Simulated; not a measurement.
The cost of calculations on CHClMgTe

CHClMgTe has 5 atoms, and is taken here as neutral and with spin multiplicity 1. A run at the r²SCAN-D4/def2-SVP level (81 basis functions) took 1.3 s, on 2 threads of an Intel Xeon at 2.7 GHz.

Neighbour distances include: Te–Cl 2.45 Å, Mg–Te 2.95 Å, C–Te 2.15 Å, Mg–Cl 2.54 Å. Single points, run with an electronic-structure code. Each one ran with 2 threads of an Intel Xeon at 2.7 GHz.

Method     Basis                    Energy (hartree)  Wall time  Notes
r²SCAN-D4  def2-SVP (81 functions)  −966.71037        1.3 s      no search from other starts; core potential
HF         STO-3G (51 functions)    −7236.69745       1.3 s

No cost ratio is given, since the runs differ in settings.

The r²SCAN-D4/def2-SVP run was launched with:
    dft run input.yaml --threads 2 --pin off --max-ram 4350MiB --events-out events.jsonl --progress --plain --runs-dir runs

Times are wall-clock times, each measured once on a shared host, where other jobs can slow it. The program was a development build of December 2026, and later builds may differ in speed. Unless noted, its times include a search for a lower state from other starts. The results hold for the settings shown, and need not be converged.
